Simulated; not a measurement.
# How long does CCSD(T) take for C7H9F?

C7H9F (SMILES CC1=C(CF)C=CC1) has 17 atoms, and is taken here as neutral and with spin multiplicity 1. A run at the CCSD(T)/def2-SVP level (157 basis functions) took 53 s, on 4 threads of an Arm Neoverse V1.

Neighbour distances: C–F 1.39 Å, C–C 1.35 to 1.51 Å, C–H 1.09 to 1.11 Å. Single points, run with an electronic-structure code. Hardware for each run: 4 threads of an Arm Neoverse V1.

| Method | Basis | Energy (hartree) | Correlation energy (hartree) | Wall time | Notes |
| --- | --- | --- | --- | --- | --- |
| MP2 | def2-TZVPP (374 functions) | −371.25001 | −1.39151 | 13 s | 8 frozen orbitals |
| CCSD(T) | def2-SVP (157 functions) | −370.67253 | −1.23226 | 53 s | 8 frozen orbitals |

No cost ratio is given, since the runs differ in settings.

Another geometry was used too. Neighbour distances: C–F 1.38 Å, C–C 1.34 to 1.50 Å, C–H 1.07 to 1.10 Å. Single point, computed with an electronic-structure code. Settings: def2-SVP (157 functions); no search from other starts. r²SCAN-D4 took 2.4 s on 4 threads of an Arm Neoverse V1. Result: energy −371.48240 hartree.

The CCSD(T)/def2-SVP run was launched with `dft run input.yaml --threads 4 --pin off --max-ram 7830MiB --events-out events.jsonl --progress --plain --runs-dir runs`.

Times are wall-clock times, each measured once on a host shared with other jobs, which makes it rough. The program was a development build of December 2026, and later builds may differ in speed. Unless noted, its times include a search for a lower state from other starts. The results hold for the settings shown, and need not be converged.
